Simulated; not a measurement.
# CH5CuSi: results and run times by method

CH5CuSi (SMILES [CH3][Cu-][SiH2+]) has 8 atoms, and is taken here as neutral and with spin multiplicity 1. A run at the CCSD(T)/def2-TZVP level (143 basis functions) took 53 s, on 2 threads of an Arm Neoverse V1. Every run below took under a minute.

Neighbour distances: Cu–Si 2.25 Å, Cu–C 2.03 Å, Si–H 1.49 Å, C–H 1.10 Å. Single points, run with an electronic-structure code. Each one ran with 2 threads of an Arm Neoverse V1.
- r²SCAN-D4 (def2-SVP, 88 functions; no search from other starts): 1.6 s; energy −1970.63285 hartree
- HF (STO-3G, 37 functions): 0.99 s; energy −1946.16787 hartree

No cost ratio is given, since the runs differ in settings.

Another geometry was used too. Neighbour distances: Cu–Si 2.20 Å, Cu–C 1.93 Å, Si–H 1.51 Å, C–H 1.10 to 1.11 Å. Single point, computed with an electronic-structure code. Settings: def2-TZVP (143 functions). CCSD(T) (11 frozen orbitals) took 53 s on 2 threads of an Arm Neoverse V1. Result: energy −1969.54894 hartree, correlation energy −0.98529 hartree.

The CCSD(T)/def2-TZVP run was launched with `dft run input.yaml --threads 2 --pin off --max-ram 4350MiB --events-out events.jsonl --progress --plain --runs-dir runs`.

Times are wall-clock times, each measured once on a shared host, where other jobs can slow it. The program was a development build of December 2026, and later builds may differ in speed. Unless noted, its times include a search for a lower state from other starts. The results hold for the settings shown, and need not be converged.
